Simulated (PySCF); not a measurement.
C3H5NSSeSi at 2 levels of theory: results, times and hardware

C3H5NSSeSi (SMILES [SiH3]Sc1cc[se]n1) has 12 atoms, and is taken here as neutral and with spin multiplicity 1. An NMR calculation at the B97-2/pcSseg-1 level (182 basis functions) finished in 28 s in PySCF, on 1 thread of an Arm Neoverse V2. Every run below took under a minute.

Neighbour distances include: N–Se 1.79 Å, C–Se 1.85 Å, Si–S 2.18 Å, C–S 1.73 Å. NMR calculations, computed with PySCF 2.14.0 (with in-house routines). Settings: density fitting. Each one ran with 1 thread of an Arm Neoverse V2.

Method    Basis                     Mean C shielding (ppm)  Mean H shielding (ppm)  HOMO–LUMO gap (eV)  Wall time  Notes
B97-2     pcSseg-1 (182 functions)  33.3                    25.79                   5.01                28 s       also field gradients
mPW1PW91  6-31G* (134 functions)    52.1                    26.41                   5.40                17 s

No ratio is drawn from the two times, since the runs differ in settings.

Times are wall-clock times, each measured once on a shared host, where other jobs can slow it. The results hold for the settings shown, and need not be converged.
